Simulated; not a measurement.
# CH2Ge2: results and run times by method

CH2Ge2 (SMILES [CH]=[Ge]=[GeH+]) has 5 atoms, and is taken here with a charge of +1 and with spin multiplicity 2. A run at the r²SCAN-D4/def2-SVP level (88 basis functions) needed 11 s, on 1 thread of an Arm Neoverse V2.

Neighbour distances: Ge–Ge 2.63 Å, Ge–C 1.81 Å, Ge–H 1.62 Å, C–H 1.08 Å. Single points, run with an electronic-structure code. Settings: unrestricted. Each one ran with 1 thread of an Arm Neoverse V2.
- r²SCAN-D4 (def2-SVP, 88 functions; no search from other starts): 11 s; energy −4192.28178 hartree
- HF (STO-3G, 43 functions): 6.3 s; energy −4141.74329 hartree

No cost ratio is given, since the runs differ in settings. ⟨S²⟩ of the unrestricted determinant reaches 1.73, against 0.75 for a pure spin state.

The r²SCAN-D4/def2-SVP run was launched with `dft run input.yaml --threads 1 --pin off --max-ram 2610MiB --events-out events.jsonl --progress --plain --runs-dir runs`.

Times are wall-clock times, each measured once on a host shared with other jobs, which makes it rough. The program was a development build of December 2026, and later builds may differ in speed. Unless noted, its times include a search for a lower state from other starts. The results hold for the settings shown, and need not be converged.
